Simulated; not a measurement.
# Si2H3S at 2 levels of theory: results, times and hardware

Si2H3S (SMILES [Si+]#S[SiH3]) has 6 atoms, and is taken here with a charge of +1 and with spin multiplicity 1. A run at the r²SCAN-D4/def2-SVP level (69 basis functions) finished in 2.9 s, on 1 thread of an Intel Xeon at 2.5 GHz (Skylake/Cascade Lake). Every run below took under ten seconds.

Neighbour distances: Si–S 2.05 to 2.33 Å, Si–H 1.45 to 1.46 Å. Single points, computed with an electronic-structure code. Each one ran with 1 thread of an Intel Xeon at 2.5 GHz (Skylake/Cascade Lake).

| Method | Basis | Energy (hartree) | Wall time | Notes |
| --- | --- | --- | --- | --- |
| r²SCAN-D4 | def2-SVP (69 functions) | −978.30298 | 2.9 s | no search from other starts |
| HF | STO-3G (30 functions) | −965.96420 | 0.39 s |  |

No cost ratio is given, since the runs differ in settings.

The r²SCAN-D4/def2-SVP run was launched with `dft run input.yaml --threads 1 --pin off --max-ram 2610MiB --events-out events.jsonl --progress --plain --runs-dir runs`.

Each time is the wall time of a single run on a shared host, where other jobs can slow it. The times of the program are those of a development build of December 2026. Unless noted, its times include a search for a lower state from other starts. The results hold for the settings shown, and need not be converged.
